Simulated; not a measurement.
What PBE and CCSD(T) cost for SiNH3OCl2

SiNH3OCl2 (SMILES N[Si](O)(Cl)Cl) has 8 atoms, and is taken here as neutral and with spin multiplicity 1. A run at the CCSD(T)/def2-QZVPP level (414 basis functions) took 26 s, on one NVIDIA H100 GPU and 2 threads of an AMD EPYC 7R13 (Zen 3).

Neighbour distances include: Si–Cl 2.04 Å, Si–O 1.62 Å, Si–N 1.69 Å, O–H 0.96 Å. Single points, computed with an electronic-structure code.

Method     Basis                       Energy (hartree)  Correlation energy (hartree)  HOMO–LUMO gap (eV)  Dipole (D)  Wall time  Hardware                                            Notes
PBE-D4     def2-TZVPP (230 functions)  −1341.31221       –                             6.24                2.86        3.0 s      2 threads, AMD EPYC 7R13 (Zen 3)                    also forces
r²SCAN-D4  def2-TZVPP (230 functions)  −1341.83058       –                             7.22                2.93        5.5 s      2 threads, AMD EPYC 7R13 (Zen 3)                    also forces
B3LYP-D4   def2-TZVPP (230 functions)  −1342.03832       –                             8.01                2.90        7.5 s      2 threads, AMD EPYC 7R13 (Zen 3)                    also forces
PBE0-D4    def2-TZVPP (230 functions)  −1341.41829       –                             8.64                –           4.6 s      2 threads, AMD EPYC 7R13 (Zen 3)
ωB97M-V    def2-TZVPP (230 functions)  −1341.87826       –                             12.48               2.90        15 s       2 threads, AMD EPYC 7R13 (Zen 3)                    also forces
B2PLYP     def2-TZVPP (230 functions)  −1341.51062       –                             –                   –           7.5 s      2 threads, AMD EPYC 7R13 (Zen 3)                    17 frozen orbitals
CCSD(T)    def2-TZVPP (230 functions)  −1340.32593       −1.02552                      –                   –           9.5 s      1 × NVIDIA H100 + 2 threads, AMD EPYC 7R13 (Zen 3)  17 frozen orbitals
CCSD(T)    def2-QZVPP (414 functions)  −1340.45157       −1.10978                      –                   –           26 s       1 × NVIDIA H100 + 2 threads, AMD EPYC 7R13 (Zen 3)  17 frozen orbitals

On like hardware and at like settings, r²SCAN-D4/def2-TZVPP took about 1.9 times as long as PBE-D4/def2-TZVPP, and ωB97M-V/def2-TZVPP about 4.9 times. No ratio to PBE-D4/def2-TZVPP is drawn for some of the others, since the runs differ in hardware or settings.

Neighbour distances at the start include: Si–Cl 2.01 to 2.02 Å, Si–O 1.62 Å, Si–N 1.72 Å, O–H 0.95 Å. Geometry optimisation, computed with an electronic-structure code. Settings: def2-TZVP (191 functions). PBE0-D4 took 18 s on one NVIDIA H100 GPU and 2 threads of an AMD EPYC 7R13 (Zen 3). Result: energy −1341.41480 hartree, dipole 2.95 D.

The CCSD(T)/def2-QZVPP run was launched with:
    dft run in.yaml --threads 2 --pin off --events-out ev --progress --plain --max-ram 32768MiB --backend cuda --devices 0, --max-vram 18GiB

Times are wall-clock times, each measured once on a shared host, where other jobs can slow it. Other jobs may have used the GPU too. The times of the program are those of a development build of December 2026. Unless noted, its times include a search for a lower state from other starts. The results hold for the settings shown, and need not be converged.
